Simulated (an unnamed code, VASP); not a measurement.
# Timings for BSi48H16Cl3: PBE, HSE06 and more

The system is a slab of composition BSi48H16Cl3. A run at the HSE06-D3(BJ) level (68 atoms, 1×1×1 k mesh) took 8.9 s in the unnamed code, on one NVIDIA H100 GPU and 4 threads of an AMD EPYC 7R13 (Zen 3).

Cell: 68 atoms, edges of 10.862, 10.862 and 23.428 Å, angles of 90°. Single points, computed with the unnamed code. Settings: a 1×1×1 k mesh; no spin polarisation. Hardware for each run: one NVIDIA H100 GPU and 4 threads of an AMD EPYC 7R13 (Zen 3).

| Method | Basis | Gap (eV) | Largest force (eV/Å) | Wall time | Notes |
| --- | --- | --- | --- | --- | --- |
| PBE | PAW, 420 eV | 0.52 | 0.383 | 5.9 s | also forces |
| revPBE-D3(BJ) | PAW, 420 eV | 0.53 | 0.334 | 3.5 s | also forces |
| r²SCAN | PAW, 500 eV | 0.59 | 0.492 | 5.4 s | also forces |
| HSE06-D3(BJ) | PAW, 420 eV | 0.88 | – | 8.9 s |  |

No ratio to PBE is drawn for r²SCAN or HSE06-D3(BJ), since the runs differ in settings. The gap is 0.36 eV wider with HSE06-D3(BJ) than with PBE.

Cell: 68 atoms, edges of 10.862, 10.862 and 23.428 Å, angles of 90°. Its atoms' positions may differ from those above. Single points with forces and stress, computed with VASP 6.6.1. Settings: a 1×1×1 k mesh; no spin polarisation.

| Method | Basis | Gap (eV) | Largest force (eV/Å) | Hardware | Notes |
| --- | --- | --- | --- | --- | --- |
| PBE-D4 | PAW (B, Cl, H, Si), 420 eV | – | 0.341 | 1 MPI rank, AMD EPYC (Zen 5) |  |
| r²SCAN | PAW (B, Cl, H, Si), 460 eV | 0.64 | 0.502 | 1 MPI rank, Intel Xeon (Emerald Rapids) |  |
| HSE06-D3(BJ) | PAW (B, Cl, H, Si), 420 eV | 1.01 | 0.536 | 1 × NVIDIA H100 + 4 MPI ranks, AMD EPYC 7R13 (Zen 3) | PRECFOCK = Fast |

Each step of the HSE06-D3(BJ) (VASP) run was launched with `mpirun -np 4 vasp_gam > vasp.out`.

Times are wall-clock times, each measured once on a shared host, where other jobs can slow it. Other jobs may have used the GPU too. The times of the unnamed code are those of a development build of December 2026. Gaps lie between the cell's highest filled and lowest empty level on the k mesh. Results belong to these settings; their convergence is not shown here.
